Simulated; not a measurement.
# Timings for MgSi7O15: PBE, HSE06 and more

The system is a supercell of composition MgSi7O15 with a charge of +1 per cell. A run at the HSE06 level (23 atoms, 1×1×1 shifted k mesh) took 53 s, on 8 threads of an Arm Neoverse V2, building on an earlier run. Every run below took under a minute.

Cell: 23 atoms, edges of 8.726, 8.726 and 7.186 Å, angles of 65.7°, 65.7° and 48.6°, 15.93 Å³ per atom. Single points with forces, computed with an electronic-structure code. Settings: a 1×1×1 shifted k mesh; spin-polarised; total moment held. Hardware for each run: 8 threads of an Arm Neoverse V2.
- LDA (plane waves to 420 eV with PAW (an earlier set)): 4.0 s; gap 0.28 eV, largest force 0.812 eV/Å, net moment 1.00 μB
- PBE (plane waves to 550 eV with PAW (an earlier set)): 4.8 s; gap 0.29 eV, largest force 0.026 eV/Å, net moment 1.00 μB
- r²SCAN (plane waves to 500 eV with PAW (an earlier set)): 7.8 s; gap 0.35 eV, largest force 0.666 eV/Å, net moment 1.00 μB
- HSE06 (plane waves to 420 eV with PAW (an earlier set); started from an earlier run; also populations, field gradients and analysis of states): 53 s; gap 0.83 eV, largest force 1.570 eV/Å, net moment 1.00 μB

No ratio to PBE is drawn for r²SCAN or HSE06, since the runs differ in settings. From LDA to HSE06 the gap goes from 0.28 to 0.83 eV. At one k point in this cell, the results of HSE06 may be off.

The HSE06 run was launched with `dft run input.yaml --threads 8 --pin off --max-ram 19783MiB --backend cpu --events-out ev --progress --plain --runs-dir out`.

Each time is the wall time of a single run on a shared host, where other jobs can slow it. The times of the program are those of a development build of December 2026. With spin, its times can include a search for a lower state. Gaps lie between the cell's highest filled and lowest empty level on the k mesh. The 1×1×1 mesh is coarse, and a denser one would cost more. The results hold for the settings shown, and need not be converged.
